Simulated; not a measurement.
# What HF and r²SCAN cost for C2H2BBe

C2H2BBe has 6 atoms, and is taken here with a charge of +1 and with spin multiplicity 1. A run at the r²SCAN-D4/def2-SVP level (61 basis functions) took 3.3 s, on 1 thread of an Intel Xeon at 2.5 GHz (Skylake/Cascade Lake).

Neighbour distances: C–C 1.33 Å, B–C 1.52 Å, Be–B 1.73 Å, C–H 1.07 Å. Single points, computed with an electronic-structure code. Hardware for each run: 1 thread of an Intel Xeon at 2.5 GHz (Skylake/Cascade Lake).

| Method | Basis | Energy (hartree) | Wall time | Notes |
| --- | --- | --- | --- | --- |
| r²SCAN-D4 | def2-SVP (61 functions) | −116.42215 | 3.3 s | no search from other starts |
| HF | STO-3G (22 functions) | −114.40872 | 0.44 s |  |

No cost ratio is given, since the runs differ in settings.

The r²SCAN-D4/def2-SVP run was launched with `dft run input.yaml --threads 1 --pin off --max-ram 2610MiB --events-out events.jsonl --progress --plain --runs-dir runs`.

Each time is the wall time of a single run on a host shared with other jobs, which makes it rough. The times of the program are those of a development build of December 2026. Unless noted, its times include a search for a lower state from other starts. The results hold for the settings shown, and need not be converged.
